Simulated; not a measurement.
What PBE and r²SCAN cost for CaRh6As4

The system is a crystal of composition CaRh6As4. A relaxation of cell and atoms at the r²SCAN level (11 atoms, 5×5×8 k mesh) finished in 74 s, on 4 threads of an Intel Xeon Platinum 8488C (Sapphire Rapids). Every run below took under five minutes.

Starting cell: 11 atoms, space group P-6m2, edges of 7.201, 7.201 and 3.755 Å, angles of 90°, 90° and 120°, 15.33 Å³ per atom. Relaxations of cell and atoms, computed with an electronic-structure code. Settings: no spin polarisation.

Method  Basis                         k mesh  Relaxed volume (Å³/atom)  Gap (eV)  Wall time  Hardware
PBE     PAW, 420 eV                   6×6×10  15.86                     none      58 s       2 threads, AMD EPYC 9R45 (Zen 5)
r²SCAN  PAW (an earlier set), 500 eV  5×5×8   15.52                     none      74 s       4 threads, Intel Xeon Platinum 8488C (Sapphire Rapids)

No ratio is drawn from the two times, since the runs differ in hardware and settings.

The r²SCAN run was launched with:
    dft run input.yaml --threads 4 --pin off --max-ram 10240MiB --backend cpu --events-out ev --progress --plain --runs-dir out

Each time is the wall time of a single run on a shared host, where other jobs can slow it. The times of the program are those of a development build of December 2026. Results belong to these settings; their convergence is not shown here.
